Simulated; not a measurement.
# CH3F3MoO2 at 11 levels of theory: results, times and hardware

CH3F3MoO2 (SMILES C[O][Mo](=[O])([F])([F])[F]) has 10 atoms, and is taken here as neutral and with spin multiplicity 1. A run at the CCSD(T)/def2-SVP level (130 basis functions) took 14 s, on 4 threads of an Intel Xeon 6975P-C (Granite Rapids). Every run below took under a minute.

Neighbour distances: Mo–F 1.85 to 1.86 Å, Mo–O 1.65 to 1.83 Å, C–O 1.40 Å, C–H 1.09 to 1.10 Å. Single points, computed with an electronic-structure code. Settings: core potential. Hardware for each run: 4 threads of an Intel Xeon 6975P-C (Granite Rapids).

| Method | Basis | Energy (hartree) | Correlation energy (hartree) | HOMO–LUMO gap (eV) | Dipole (D) | Wall time | Notes |
| --- | --- | --- | --- | --- | --- | --- | --- |
| LDA | def2-TZVPP (284 functions) | −555.12340 | – | 3.63 | – | 1.4 s |  |
| BLYP-D4 | def2-TZVPP (284 functions) | −558.50548 | – | 3.66 | – | 2.1 s |  |
| B97M-V | def2-TZVPP (284 functions) | −558.39866 | – | 4.07 | – | 7.5 s |  |
| r²SCAN-D4 | def2-TZVPP (284 functions) | −558.38180 | – | 3.98 | 3.88 | 4.3 s | also forces |
| CAM-B3LYP-D4 | def2-TZVPP (284 functions) | −558.35225 | – | 8.39 | – | 3.7 s |  |
| HSE06-D4 | def2-TZVPP (284 functions) | −558.00400 | – | 5.11 | – | 3.7 s |  |
| PBE0-D4 | def2-TZVPP (284 functions) | −558.02544 | – | 5.89 | – | 3.5 s |  |
| B2PLYP | def2-TZVPP (284 functions) | −558.16972 | – | – | – | 7.5 s | 6 frozen orbitals |
| MP2 | def2-TZVPP (284 functions) | −557.53618 | −2.01821 | – | – | 4.1 s | 6 frozen orbitals |
| RPA@PBE | def2-TZVPP (284 functions) | −558.31040 | −2.92708 | – | – | 7.5 s | 6 frozen orbitals |
| CCSD(T) | def2-SVP (130 functions) | −556.40924 | −1.54807 | – | – | 14 s | 6 frozen orbitals |

At the same numerical settings on the same kind of machine, B2PLYP/def2-TZVPP took about 5.4 times as long as LDA/def2-TZVPP, MP2/def2-TZVPP about 2.9 times and RPA@PBE/def2-TZVPP about 5.4 times. No ratio to LDA/def2-TZVPP is drawn for r²SCAN-D4/def2-TZVPP or CCSD(T)/def2-SVP, since the runs differ in settings.

The CCSD(T)/def2-SVP run was launched with `dft run in.yaml --threads 4 --pin off --events-out ev --progress --plain --max-ram 11315MiB`.

Times are wall-clock times, each measured once on a shared host, where other jobs can slow it. The times of the program are those of a development build of December 2026. Unless noted, its times include a search for a lower state from other starts. Results belong to these settings; their convergence is not shown here.
